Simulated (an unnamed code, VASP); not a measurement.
# Timings for KAg3Se2: HSE06 and more

The system is a crystal of composition KAg3Se2. A run at the HSE06 level (12 atoms, 4×4×2 k mesh) needed 11 min in the unnamed code, on 4 threads of an Intel Xeon Platinum 8488C (Sapphire Rapids).

Cell: 12 atoms, space group C2/m, edges of 8.488, 8.488 and 8.837 Å, angles of 114.6°, 114.6° and 30.4°, 24.22 Å³ per atom. Single points with forces, stress, DOS, Bader charges, populations and fields on a grid, run with the unnamed code. Settings: no spin polarisation. Hardware for each run: 4 threads of an Intel Xeon Platinum 8488C (Sapphire Rapids).
- r²SCAN (plane waves to 500 eV with PAW (an earlier set); 4×4×4 mesh; also bands on a path): 87 s; gap 0.41 eV, pressure −0.3 GPa, largest force 0.169 eV/Å
- HSE06 (plane waves to 420 eV with PAW (an earlier set); 4×4×2 mesh; also bands on a path): 11 min; gap 0.88 eV, pressure 0.4 GPa, largest force 0.300 eV/Å
- PBE0 (plane waves to 420 eV with PAW (an earlier set); 4×4×2 mesh): 5.3 min; gap 1.52 eV, pressure 0.4 GPa, largest force 0.306 eV/Å

No ratio to r²SCAN is drawn for HSE06 or PBE0, since the runs differ in settings.

Starting cell: 12 atoms, space group C2/m, edges of 8.589, 8.589 and 8.759 Å, angles of 114.6°, 114.6° and 29.6°, 23.98 Å³ per atom. Relaxation of cell and atoms, run with the unnamed code. Settings: plane waves to 500 eV with PAW (an earlier set); a 2×2×2 k mesh; no spin polarisation. r²SCAN took 65 s on 4 threads of an Intel Xeon Platinum 8488C (Sapphire Rapids). Result: relaxed volume 24.22 Å³/atom, gap 0.39 eV.

Another cell: 12 atoms, space group C2/m, edges of 8.413, 8.413 and 8.722 Å, angles of 114°, 114° and 29.6°, 23.04 Å³ per atom. Single point with forces and stress, run with VASP 6.6.1. Settings: plane waves to 500 eV with PAW (Ag, K_sv, Se); a 6×6×4 k mesh; no spin polarisation; PBEsol. Result: no gap, pressure 0.0 GPa, largest force 0.013 eV/Å.

The HSE06 run was launched with `dft run input.yaml --threads 4 --pin off --max-ram 10240MiB --backend cpu --events-out ev --progress --plain --runs-dir out`.

Times are wall-clock times, each measured once on a shared host, where other jobs can slow it. The times of the unnamed code are those of a development build of December 2026. Gaps are read on the k mesh, which can miss the band edges. The 2×2×2 mesh is coarse, and a denser one would cost more. The results hold for the settings shown, and need not be converged.
